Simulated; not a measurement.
# The cost of calculations on CH3BOS

CH3BOS has 7 atoms, and is taken here as neutral and with spin multiplicity 1. A run at the CCSD(T)/def2-TZVPP level (177 basis functions) finished in 41 s, on 2 threads of an Arm Neoverse V2. Every run below took under a minute.

Neighbour distances include: S–O 1.89 Å, C–O 1.27 Å, B–C 1.41 Å, O–H 0.97 Å. Single points, computed with an electronic-structure code. Settings: def2-TZVPP (177 functions). Each one ran with 2 threads of an Arm Neoverse V2.
- PBE-D4: 1.6 s; energy −537.69730 hartree
- r²SCAN-D4: 3.5 s; energy −537.92098 hartree
- B3LYP-D4: 2.3 s; energy −538.06705 hartree
- PBE0-D4: 2.2 s; energy −537.72478 hartree, HOMO–LUMO gap 3.81 eV
- ωB97M-V: 7.0 s; energy −537.95708 hartree
- CCSD(T) (8 frozen orbitals): 41 s; energy −537.26606 hartree, correlation energy −0.71508 hartree

On like hardware and at like settings, r²SCAN-D4 took about 2.3 times as long as PBE-D4, ωB97M-V about 4.5 times and CCSD(T) about 26 times.

The CCSD(T) run was launched with `dft run in.yaml --threads 2 --pin off --events-out ev --progress --plain --max-ram 4352MiB`.

Each time is the wall time of a single run on a shared host, where other jobs can slow it. The program was a development build of December 2026, and later builds may differ in speed. Unless noted, its times include a search for a lower state from other starts. The results hold for the settings shown, and need not be converged.
